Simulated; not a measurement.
# MgZn2 at 3 levels of theory: results, times and hardware

MgZn2 has 3 atoms, and is taken here as neutral and with spin multiplicity 3, which need not be its ground state. A run at the PBE0/def2-TZVP level (128 basis functions) took 8.5 s, on 4 threads of an Arm Neoverse V1.

Neighbour distances: Zn–Zn 2.67 Å, Mg–Zn 2.80 Å. Single points, computed with an electronic-structure code. Settings: def2-TZVP (128 functions); unrestricted; no search from other starts. Each run used 4 threads of an Arm Neoverse V1.
- PBE (started from an earlier run): 4.6 s; energy −3758.15727 hartree
- r²SCAN (started from an earlier run): 40 s; energy −3758.74760 hartree
- PBE0: 8.5 s; energy −3758.20276 hartree

No ratio to PBE is drawn for r²SCAN or PBE0, because of different settings or a start from an earlier run.

The PBE0 run was launched with `dft run in.yaml --threads 4 --pin off --events-out ev --progress --plain --max-ram 3916MiB`.

Each time is the wall time of a single run on a shared host, where other jobs can slow it. The times of the program are those of a development build of December 2026. The results hold for the settings shown, and need not be converged.
